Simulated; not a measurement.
# Si22SbO48 at 3 levels of theory: results, times and hardware

The system is a supercell of composition Si22SbO48 with a charge of −2 per cell. A run at the HSE06 level (71 atoms, 1×1×1 shifted k mesh) took 37 s, on one NVIDIA GB300 GPU and 8 threads of an Arm Neoverse V2.

Cell: 71 atoms, edges of 9.902, 9.902 and 10.886 Å, angles of 90°, 90° and 120°, 13.02 Å³ per atom. Single points with forces, populations and analysis of states, computed with an electronic-structure code. Settings: a 1×1×1 shifted k mesh; spin-polarised; symmetry off.
- PBE (plane waves to 420 eV with PAW): 7.5 s on one NVIDIA H100 GPU and 4 threads of an AMD EPYC 7R13 (Zen 3); gap 1.48 eV, largest force 0.193 eV/Å, net moment 1.00 μB
- r²SCAN (plane waves to 500 eV with PAW): 9.4 s on one NVIDIA GB300 GPU and 8 threads of an Arm Neoverse V2; gap 2.24 eV, largest force 0.382 eV/Å, net moment 1.00 μB
- HSE06 (plane waves to 420 eV with PAW): 37 s on one NVIDIA GB300 GPU and 8 threads of an Arm Neoverse V2; gap 3.63 eV, largest force 0.708 eV/Å, net moment 1.00 μB

No ratio to PBE is drawn for r²SCAN or HSE06, since the runs differ in hardware or settings. From PBE to HSE06 the gap goes from 1.48 to 3.63 eV.

The HSE06 run was launched with `dft run in.yaml --threads 8 --pin off --max-ram 118750MiB --runs-dir r --events-out ev --progress --plain --backend cuda --devices 0,`.

Each time is the wall time of a single run on a host shared with other jobs, which makes it rough. Other jobs may have used the GPU too. The times of the program are those of a development build of December 2026. With spin, its times can include a search for a lower state. Gaps lie between the cell's highest filled and lowest empty level on the k mesh. The 1×1×1 mesh is coarse, and a denser one would cost more. The results hold for the settings shown, and need not be converged.
